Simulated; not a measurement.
# GeNH7 at 12 levels of theory: results, times and hardware

GeNH7 has 9 atoms, and is taken here as neutral and with spin multiplicity 1. A run at the CCSD(T)/def2-TZVPP level (177 basis functions) needed 44 s, on 2 threads of an Arm Neoverse V1. Every run below took under a minute.

Neighbour distances: Ge–H 1.53 to 1.54 Å, N–H 1.01 Å. No bond of normal length joins GeH4 and NH3, which come within 3.13 Å. The geometry need not be a minimum. Single points, run with an electronic-structure code. Each run used 2 threads of an Arm Neoverse V1.

| Method | Basis | Energy (hartree) | Correlation energy (hartree) | HOMO–LUMO gap (eV) | Wall time | Notes |
| --- | --- | --- | --- | --- | --- | --- |
| BLYP-D4 | def2-TZVPP (177 functions) | −2136.00159 | – | – | 1.5 s |  |
| PBE-D4 | def2-TZVPP (177 functions) | −2135.57516 | – | – | 1.5 s |  |
| B97M-V | def2-TZVPP (177 functions) | −2135.57928 | – | – | 7.0 s |  |
| r²SCAN-D4 | def2-TZVPP (177 functions) | −2135.92707 | – | – | 3.4 s |  |
| HF | STO-3G (30 functions) | −2109.52856 | – | – | 0.15 s |  |
| B3LYP-D4 | def2-TZVPP (177 functions) | −2136.03829 | – | – | 2.3 s |  |
| PBE0-D4 | def2-TZVPP (177 functions) | −2135.64056 | – | 8.43 | 2.3 s |  |
| ωB97M-V | def2-TZVPP (177 functions) | −2135.80701 | – | – | 7.5 s |  |
| PBE-QIDH | def2-TZVPP (177 functions) | −2135.30592 | – | – | 3.5 s | 10 frozen orbitals |
| MP2 | def2-QZVPP (356 functions) | −2134.74353 | −0.79725 | – | 15 s | 10 frozen orbitals |
| RPA@PBE | def2-TZVPP (177 functions) | −2134.73442 | −0.87269 | – | 3.3 s | 10 frozen orbitals |
| CCSD(T) | def2-TZVPP (177 functions) | −2134.46576 | −0.56506 | – | 44 s | 10 frozen orbitals |

On like hardware and at like settings, PBE-QIDH/def2-TZVPP took about 2.3 times as long as PBE-D4/def2-TZVPP, RPA@PBE/def2-TZVPP about 2.2 times and CCSD(T)/def2-TZVPP about 29 times. No ratio to PBE-D4/def2-TZVPP is drawn for MP2/def2-QZVPP, since the runs differ in settings.

The CCSD(T)/def2-TZVPP run was launched with `dft run in.yaml --threads 2 --pin off --events-out ev --progress --plain --max-ram 4352MiB`.

Each time is the wall time of a single run on a host shared with other jobs, which makes it rough. The program was a development build of December 2026, and later builds may differ in speed. Unless noted, its times include a search for a lower state from other starts. The results hold for the settings shown, and need not be converged.
